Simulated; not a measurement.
# C8H20N4Zr: results and run times by method

C8H20N4Zr has 33 atoms, and is taken here with a charge of +1 and with spin multiplicity 2. A run at the PBE0-D4/def2-SVP level (299 basis functions) finished in 67 s, on 4 threads of an Arm Neoverse V2. Every run below took under five minutes.

Neighbour distances: Zr–N 2.25 to 2.31 Å, Zr–C 2.24 to 2.66 Å, C–N 1.32 to 1.44 Å, C–H 1.10 to 1.12 Å. Single points, run with an electronic-structure code. Settings: def2-SVP (299 functions); unrestricted; no search from other starts; core potential. Each run used 4 threads of an Arm Neoverse V2.

| Method | Energy (hartree) | Wall time | Notes |
| --- | --- | --- | --- |
| PBE-D4 | −581.73402 | 15 s | started from an earlier run |
| PBE0-D4 | −581.75059 | 67 s |  |

No ratio is drawn from the two times, since the runs differ in settings.

The PBE0-D4 run was launched with `dft run in.yaml --threads 4 --pin off --events-out ev --progress --plain --max-ram 6963MiB`.

Each time is the wall time of a single run on a shared host, where other jobs can slow it. The program was a development build of December 2026, and later builds may differ in speed. The results hold for the settings shown, and need not be converged.
